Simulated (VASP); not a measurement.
# The cost of calculations on KSrVO4

The system is a periodic cell of composition KSrVO4. A run at the r²SCAN level (28 atoms, 4×3×3 k mesh) finished in 10 min in VASP, on one NVIDIA H100 GPU and 4 MPI ranks on an AMD EPYC 7R13 (Zen 3).

Cell: 28 atoms, space group P2_12_12_1, edges of 5.931, 7.556 and 10.098 Å, angles of 90°, 16.16 Å³ per atom. Single points with forces, stress and field gradients, run with VASP 6.6.1. Settings: a 4×3×3 k mesh. Each run used one NVIDIA H100 GPU and 4 MPI ranks on an AMD EPYC 7R13 (Zen 3).

| Method | Basis | Gap (eV) | Pressure (GPa) | Largest force (eV/Å) | Wall time | Notes |
| --- | --- | --- | --- | --- | --- | --- |
| PBE | PAW (K_sv, O, Sr_sv, V_sv), 520 eV | 3.60 | −2.0 | 0.639 | 7.4 min | spin-polarised; also populations |
| r²SCAN | PAW (K_sv, O, Sr_sv, V_sv), 580 eV | 3.97 | −5.1 | 0.966 | 10 min | no spin polarisation |

No cost ratio is given, since the runs differ in settings. The forces show that the atoms are well away from equilibrium. The time of r²SCAN includes a first step with PBE, which took 5.5 min. A busy host probably lengthened the runs of PBE and r²SCAN.

Each step of the r²SCAN run was launched with `mpirun -np 4 vasp_std > vasp.out`.

Times are wall-clock times, each measured once on a shared host, where other jobs can slow it. Other jobs may have used the GPU too. Gaps are read on the k mesh, which can miss the band edges. Results belong to these settings; their convergence is not shown here.
